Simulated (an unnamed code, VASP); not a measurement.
# Cd2ZnTe3: PBEsol and r²SCAN

The system is a crystal of composition Cd2ZnTe3. A relaxation of cell and atoms at the r²SCAN+rVV10 level (6 atoms, 8×8×8 k mesh) needed 4.7 min in the unnamed code, on 2 threads of an Arm Neoverse V2.

Starting cell: 6 atoms, space group Immm, edges of 7.252 Å, angles of 147.1°, 131.7° and 59.7°, 25.57 Å³ per atom. Relaxation of cell and atoms, run with the unnamed code. Further output: fields on a grid. Settings: plane waves to 500 eV with PAW; an 8×8×8 k mesh; no spin polarisation. r²SCAN+rVV10 took 4.7 min on 2 threads of an Arm Neoverse V2. Result: relaxed volume 26.12 Å³/atom, no gap.

The cell is the same as at the start above. Single point with forces and stress, run with VASP 6.6.1. Settings: plane waves to 500 eV with PAW (Cd, Te, Zn); a 6×6×6 k mesh; no spin polarisation; PBEsol with 1 MPI rank on an AMD EPYC (Zen 5). Result: no gap, pressure 0.2 GPa, largest force 0.010 eV/Å.

The r²SCAN+rVV10 run was launched with `dft run input.yaml --threads 2 --pin off --max-ram 2211MiB --backend cpu --events-out ev --progress --plain --runs-dir out`.

Each time is the wall time of a single run on a host shared with other jobs, which makes it rough. The unnamed code was a development build of December 2026, and later builds may differ in speed. The results hold for the settings shown, and need not be converged.
